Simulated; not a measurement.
# How long does PBE0 take for Ga2H2O2I4?

Ga2H2O2I4 has 10 atoms, and is taken here with a charge of −1 and with spin multiplicity 2. A run at the PBE0-D4/def2-TZVP level (370 basis functions) took 8.5 s, on one NVIDIA H100 GPU and 2 threads of an AMD EPYC 7R13 (Zen 3). Every run below took under ten seconds.

Neighbour distances: Ga–I 2.49 to 2.51 Å, Ga–Ga 2.98 Å, Ga–O 1.97 Å, O–H 0.98 Å. Single points, computed with an electronic-structure code. Settings: def2-TZVP (370 functions); unrestricted; no search from other starts; core potential. Each run used one NVIDIA H100 GPU and 2 threads of an AMD EPYC 7R13 (Zen 3).

| Method | Energy (hartree) | Wall time | Notes |
| --- | --- | --- | --- |
| PBE-D4 | −5191.89001 | 5.5 s | started from an earlier run |
| CAM-B3LYP-D4 | −5192.87036 | 8.5 s | started from an earlier run |
| PBE0-D4 | −5192.06409 | 8.5 s |  |

No ratio to PBE-D4 is drawn for CAM-B3LYP-D4 or PBE0-D4, because of different settings or a start from an earlier run. The highest filled level lies above zero in at least one run, where the extra charge is then held only by the finite basis.

The PBE0-D4 run was launched with `dft run in.yaml --threads 2 --pin off --events-out ev --progress --plain --max-ram 22528MiB --backend cuda --devices 0, --max-vram 18GiB`.

Each time is the wall time of a single run on a shared host, where other jobs can slow it. Other jobs may have used the GPU too. The times of the program are those of a development build of December 2026. Results belong to these settings; their convergence is not shown here.
